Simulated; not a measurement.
# CH4CoO: results and run times by method

CH4CoO (SMILES [CH3][Co+][OH]) has 7 atoms, and is taken here with a charge of +1 and with spin multiplicity 3, which need not be its ground state. A geometry optimisation at the B3LYP-D4/def2-TZVPP level (182 basis functions) finished in 4.5 min, on 4 threads of an Intel Xeon at 2.5 GHz (Skylake/Cascade Lake). Every run below took under five minutes.

Neighbour distances at the start: Co–O 1.69 Å, Co–C 1.87 Å, O–H 0.99 Å, C–H 1.11 to 1.12 Å. Geometry optimisations, run with an electronic-structure code. Settings: unrestricted.
- PBE-D4 (def2-SVP, 79 functions): 24 s on 2 threads of a virtual AMD Turin (Zen 5); energy −1497.55867 hartree
- r²SCAN-D4 (def2-TZVPP, 182 functions): 4.3 min on 4 threads of an Intel Xeon at 2.5 GHz (Skylake/Cascade Lake); energy −1498.18801 hartree
- HF (def2-SVP, 79 functions): 4.2 min on 2 threads of a virtual AMD Turin (Zen 5); energy −1495.90253 hartree
- B3LYP-D4 (def2-TZVPP, 182 functions): 4.5 min on 4 threads of an Intel Xeon at 2.5 GHz (Skylake/Cascade Lake); energy −1498.29925 hartree
- PBE0-D4 (def2-TZVPP, 182 functions): 2.0 min on 4 threads of an Intel Xeon Platinum 8375C (Ice Lake); energy −1497.88578 hartree

No ratio to PBE-D4/def2-SVP is drawn for r²SCAN-D4/def2-TZVPP, B3LYP-D4/def2-TZVPP or PBE0-D4/def2-TZVPP, since the runs differ in hardware and settings. ⟨S²⟩ of the unrestricted determinant reaches 3.01, against 2.00 for a pure spin state.

The B3LYP-D4/def2-TZVPP run was launched with `dft run input.yaml --threads 4 --pin off --max-ram 10240MiB --backend cpu --events-out ev --progress --plain --runs-dir out`.

Times are wall-clock times, each measured once on a shared host, where other jobs can slow it. The program was a development build of December 2026, and later builds may differ in speed. Unless noted, its times include a search for a lower state from other starts. Results belong to these settings; their convergence is not shown here.
